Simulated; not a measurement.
# Timings for GaSi71N96: PBE and r²SCAN

The system is a supercell of composition GaSi71N96. A run at the r²SCAN level (168 atoms, 1×1×1 k mesh) needed 63 s, on 8 threads of an Intel Xeon Platinum 8559C (Emerald Rapids).

Cell: 168 atoms, edges of 13.273, 13.273 and 11.705 Å, angles of 90°, 90° and 120°, 10.63 Å³ per atom. Single points with forces, computed with an electronic-structure code. Settings: a 1×1×1 k mesh; spin-polarised; total moment held. Each run used 8 threads of an Intel Xeon Platinum 8559C (Emerald Rapids).
- PBE (plane waves to 420 eV with PAW (an earlier set); started from an earlier run): 12 s; gap 0.01 eV, largest force 0.027 eV/Å, net moment 1.00 μB
- r²SCAN (plane waves to 500 eV with PAW (an earlier set)): 63 s; gap 0.02 eV, largest force 0.271 eV/Å, net moment 1.00 μB

No ratio is drawn from the two times, since the runs differ in settings.

The r²SCAN run was launched with `dft run input.yaml --threads 8 --pin off --max-ram 19783MiB --backend cpu --events-out ev --progress --plain --runs-dir out`.

Each time is the wall time of a single run on a host shared with other jobs, which makes it rough. The program was a development build of December 2026, and later builds may differ in speed. With spin, its times can include a search for a lower state. Gaps lie between the cell's highest filled and lowest empty level on the k mesh. Results belong to these settings; their convergence is not shown here.
